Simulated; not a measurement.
# SiTe2 at 10 levels of theory: results, times and hardware

SiTe2 has 3 atoms, and is taken here with a charge of +1 and with spin multiplicity 2. A run at the CCSD(T)/def2-TZVPP level (142 basis functions) finished in 13 s, on 4 threads of an AMD EPYC 9R45 (Zen 5), building on an earlier run. Every run below took under a minute.

Neighbour distances: Te–Te 2.70 Å, Si–Te 2.57 to 2.58 Å. Single points, computed with an electronic-structure code. Settings: unrestricted; no search from other starts. Each run used 4 threads of an AMD EPYC 9R45 (Zen 5).

| Method | Basis | Energy (hartree) | Correlation energy (hartree) | Wall time | Notes |
| --- | --- | --- | --- | --- | --- |
| PBE-D4 | def2-TZVP (137 functions) | −825.17335 | – | 0.80 s | core potential; started from an earlier run; also forces |
| r²SCAN-D4 | def2-TZVP (137 functions) | −825.49878 | – | 1.5 s | core potential; started from an earlier run |
| HF | STO-3G (63 functions) | −13379.73971 | – | 0.45 s |  |
| LC-ωPBE | def2-TZVP (137 functions) | −825.25316 | – | 1.4 s | core potential; started from an earlier run |
| PBE0-D4 | def2-TZVP (137 functions) | −825.22214 | – | 1.1 s | core potential; started from an earlier run |
| ωB97M-V | def2-TZVP (137 functions) | −825.24007 | – | 2.9 s | core potential; started from an earlier run |
| PBE-QIDH | def2-TZVP (137 functions) | −824.79362 | – | 2.2 s | 13 frozen orbitals; core potential; started from an earlier run |
| MP2 | def2-TZVP (137 functions) | −823.71327 | −0.98636 | 1.1 s | 13 frozen orbitals; core potential; started from an earlier run |
| RPA@PBE | def2-TZVP (137 functions) | −823.97151 | −1.28612 | 1.6 s | 13 frozen orbitals; core potential; started from an earlier run |
| CCSD(T) | def2-TZVPP (142 functions) | −823.70346 | −0.97642 | 13 s | 13 frozen orbitals; core potential; started from an earlier run |

No ratio to PBE-D4/def2-TZVP is drawn for the higher levels, since the runs differ in settings.

The CCSD(T)/def2-TZVPP run was launched with `dft run in.yaml --threads 4 --pin off --events-out ev --progress --plain --max-ram 3916MiB`.

Each time is the wall time of a single run on a host shared with other jobs, which makes it rough. The times of the program are those of a development build of December 2026. Results belong to these settings; their convergence is not shown here.
